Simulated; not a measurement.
# Timings for AlP2H: PBE, CCSDT(Q) and more

AlP2H has 4 atoms, and is taken here with a charge of +1 and with spin multiplicity 4, which need not be its ground state. A run at the CCSDT(Q)/cc-pVDZ level (59 basis functions) took 1.7 min, on 1 thread of an Arm Neoverse V2. Every run below took under five minutes.

Neighbour distances: P–P 2.08 Å, Al–P 2.38 Å, P–H 1.42 Å. Single points, computed with an electronic-structure code. Settings: cc-pVDZ (59 functions); unrestricted. Each run used 1 thread of an Arm Neoverse V2.

| Method | Energy (hartree) | Correlation energy (hartree) | Wall time | Notes |
| --- | --- | --- | --- | --- |
| BLYP | −925.36755 | – | 11 s |  |
| PBE | −924.91264 | – | 11 s |  |
| r²SCAN | −925.28275 | – | 29 s |  |
| HF | −923.66702 | – | 6.0 s |  |
| B3LYP | −925.41141 | – | 8.0 s |  |
| PBE0 | −924.98870 | – | 5.0 s |  |
| ωB97M-V | −925.29508 | – | 25 s |  |
| B2PLYP | −924.97575 | – | 12 s | 15 frozen orbitals |
| RPA@PBE | −924.06561 | −0.44183 | 18 s | 15 frozen orbitals |
| CCSD(T) | −923.93374 | −0.27198 | 28 s | 15 frozen orbitals |
| CCSDT(Q) | −923.93796 | −0.27619 | 1.7 min | 15 frozen orbitals |

No ratio to PBE is drawn for the higher levels, because of searches for a lower state. Some correlated runs don't start from the lowest Hartree–Fock determinant. ⟨S²⟩ of the unrestricted determinant reaches 3.96, against 3.75 for a pure spin state. CCSDT(Q) lies 4.22 millihartree below CCSD(T). The T1 diagnostic reaches 0.052, so coupled cluster is less dependable here than usual.

The CCSDT(Q) run was launched with `dft run in.yaml --threads 1 --pin off --events-out ev --progress --plain --max-ram 2393MiB`.

Each time is the wall time of a single run on a shared host, where other jobs can slow it. The program was a development build of December 2026, and later builds may differ in speed. Unless noted, its times include a search for a lower state from other starts. The results hold for the settings shown, and need not be converged.
